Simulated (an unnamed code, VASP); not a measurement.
# The cost of calculations on VFe3

The system is a crystal of composition VFe3. A run at the r²SCAN level (4 atoms, 1×1×1 k mesh) took 2.3 min in VASP, with 1 MPI rank on an Intel Xeon Platinum 8488C (Sapphire Rapids).

Starting cell: 4 atoms, space group Pm-3m, edges of 3.556 Å, angles of 90°, 11.24 Å³ per atom. Relaxation of cell and atoms, run with the unnamed code. Further output: populations. Settings: plane waves to 420 eV with PAW; a 14×14×14 k mesh; spin-polarised; PBE. Result: relaxed volume 11.25 Å³/atom, no gap, net moment 2.94 μB.

Another cell: 4 atoms, space group Pm-3m, edges of 3.624 Å, angles of 90°, 11.90 Å³ per atom. Single point with forces, stress and populations, run with VASP 6.6.1. Settings: plane waves to 660 eV with PAW (Fe, V_sv); a 1×1×1 k mesh; spin-polarised. r²SCAN took 2.3 min with 1 MPI rank on an Intel Xeon Platinum 8488C (Sapphire Rapids). Result: no gap, pressure −22.8 GPa, net moment 5.04 μB.

The time of r²SCAN includes a first step with PBE, which took 31 s. A busy host probably lengthened the run of r²SCAN.

Each step of the r²SCAN run was launched with `mpirun -np 1 vasp_gam > vasp.out`.

Times are wall-clock times, each measured once on a host shared with other jobs, which makes it rough. The 1×1×1 mesh is coarse, and a denser one would cost more. Results belong to these settings; their convergence is not shown here.
